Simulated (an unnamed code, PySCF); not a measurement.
Timings for C2HClF2: SVWN5 and more

C2HClF2 has 6 atoms, and is taken here with a charge of −1 and with spin multiplicity 2.

Neighbour distances: C–Cl 1.71 Å, C–F 1.31 Å, C–C 1.32 Å, C–H 1.08 Å. Single points, computed with the unnamed code. Settings: unrestricted. Hardware for each run: 1 thread of an Arm Neoverse V1.

Method   Basis                       Energy (hartree)  Correlation energy (hartree)  Wall time  Notes
SVWN5    def2-mTZVP (101 functions)  −733.25938        –                             8.7 s
MP2      3-21G (51 functions)        −731.24545        −0.42141                      1.5 s      9 frozen orbitals
CCSD     3-21G (51 functions)        −731.26774        −0.44369                      3.6 s      9 frozen orbitals
CCSD(T)  3-21G (51 functions)        −731.27582        −0.45178                      4.5 s      9 frozen orbitals

No ratio to SVWN5/def2-mTZVP is drawn for MP2/3-21G, CCSD/3-21G or CCSD(T)/3-21G, since the runs differ in settings. MP2/3-21G gives 93 % of the correlation energy of CCSD(T)/3-21G.

Another geometry was used too. Neighbour distances: C–Cl 1.71 Å, C–F 1.30 to 1.31 Å, C–C 1.33 Å, C–H 1.09 Å. Single point, computed with PySCF 2.14.0 (with in-house routines). Settings: ma-def2-TZVP (187 functions); unrestricted; density fitting; ωB97X-D3(BJ). Result: energy −736.80339 hartree.

The highest filled level lies above zero in at least one run, where the extra charge is then held only by the finite basis.

The CCSD(T)/3-21G run was launched with:
    dft run job.yaml --threads 1 --pin off --max-ram 3480MiB --events-out events.jsonl --progress --plain --runs-dir runs

Each time is the wall time of a single run on a host shared with other jobs, which makes it rough. The times of the unnamed code are those of a development build of December 2026. Unless noted, its times include a search for a lower state from other starts. Results belong to these settings; their convergence is not shown here.
